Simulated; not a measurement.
# How long does r²SCAN take for VFe3?

The system is a crystal of composition VFe3. A run at the r²SCAN level (4 atoms, 12×12×12 k mesh) finished in 3.5 min, on 2 threads of an Arm Neoverse N1. Every run below took under five minutes.

Cell: 4 atoms, space group Fm-3m, edges of 4.092 Å, angles of 120.1°, 120.1° and 89.9°, 12.10 Å³ per atom. Single points with forces and stress, computed with an electronic-structure code.

| Method | Basis | k mesh | Gap (eV) | Pressure (GPa) | Net moment (μB) | Wall time | Hardware | Notes |
| --- | --- | --- | --- | --- | --- | --- | --- | --- |
| PBE | PAW, 420 eV | 14×14×14 | none | −17.6 | – | 17 s | 1 thread, Arm Neoverse V2 | no spin polarisation |
| r²SCAN | PAW, 500 eV | 12×12×12 | none | −0.4 | 5.41 | 3.5 min | 2 threads, Arm Neoverse N1 | spin-polarised; also Bader charges, populations and fields on a grid |

No cost ratio is given, since the runs differ in hardware and settings.

The r²SCAN run was launched with `dft run input.yaml --threads 2 --pin off --max-ram 4096MiB --backend cpu --events-out ev --progress --plain --runs-dir out`.

Each time is the wall time of a single run on a shared host, where other jobs can slow it. The times of the program are those of a development build of December 2026. With spin, its times can include a search for a lower state. The results hold for the settings shown, and need not be converged.
